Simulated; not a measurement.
# What HF and r²SCAN cost for C5H5FOSe

C5H5FOSe (SMILES FC1=CC[Se]C=CO1) has 13 atoms, and is taken here as neutral and with spin multiplicity 1. A run at the r²SCAN-D4/def2-SVP level (155 basis functions) finished in 2.6 s, on 4 threads of an Arm Neoverse V1. Every run below took under ten seconds.

Neighbour distances include: C–Se 1.89 to 2.00 Å, C–F 1.35 Å, C–O 1.34 to 1.36 Å, C–C 1.33 to 1.48 Å. Single points, computed with an electronic-structure code. Each one ran with 4 threads of an Arm Neoverse V1.
- r²SCAN-D4 (def2-SVP, 155 functions; no search from other starts): 2.6 s; energy −2769.33257 hartree
- HF (STO-3G, 58 functions): 0.32 s; energy −2735.30946 hartree

No ratio is drawn from the two times, since the runs differ in settings.

The r²SCAN-D4/def2-SVP run was launched with `dft run input.yaml --threads 4 --pin off --max-ram 7830MiB --events-out events.jsonl --progress --plain --runs-dir runs`.

Each time is the wall time of a single run on a host shared with other jobs, which makes it rough. The times of the program are those of a development build of December 2026. Unless noted, its times include a search for a lower state from other starts. Results belong to these settings; their convergence is not shown here.
